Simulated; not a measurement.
GeH5O3Cl at 2 levels of theory: results, times and hardware

GeH5O3Cl has 10 atoms, and is taken here as neutral and with spin multiplicity 1. A geometry optimisation at the B3LYP-D4/def2-SVP level (117 basis functions) needed 32 s, on 4 threads of an Arm Neoverse V2. Every run below took under five minutes.

Neighbour distances at the start: Ge–Cl 2.20 Å, Ge–O 1.76 Å, O–H 0.97 Å, H–H 0.72 Å. No bond of normal length joins GeH3O3Cl and H2, which come within 2.23 Å. Geometry optimisation, run with an electronic-structure code. Settings: def2-SVP (117 functions). B3LYP-D4 took 32 s on 4 threads of an Arm Neoverse V2. Result: energy −2765.45907 hartree, dipole 1.68 D.

Neighbour distances at the start: Ge–Cl 2.22 Å, Ge–O 1.78 to 1.80 Å, O–H 0.98 Å, H–H 0.72 Å. No bond of normal length joins GeH3O3Cl and H2, which come within 2.58 Å. Geometry optimisation, computed with an electronic-structure code. Settings: def2-SVP (117 functions). BLYP took 59 s on 4 threads of an Arm Neoverse V1. Result: energy −2765.38917 hartree, dipole 0.86 D.

The B3LYP-D4 run was launched with:
    dft run input.yaml --threads 4 --pin off --max-ram 5120MiB --backend cpu --events-out ev --progress --plain --runs-dir out

Each time is the wall time of a single run on a shared host, where other jobs can slow it. The program was a development build of December 2026, and later builds may differ in speed. Unless noted, its times include a search for a lower state from other starts. Results belong to these settings; their convergence is not shown here.
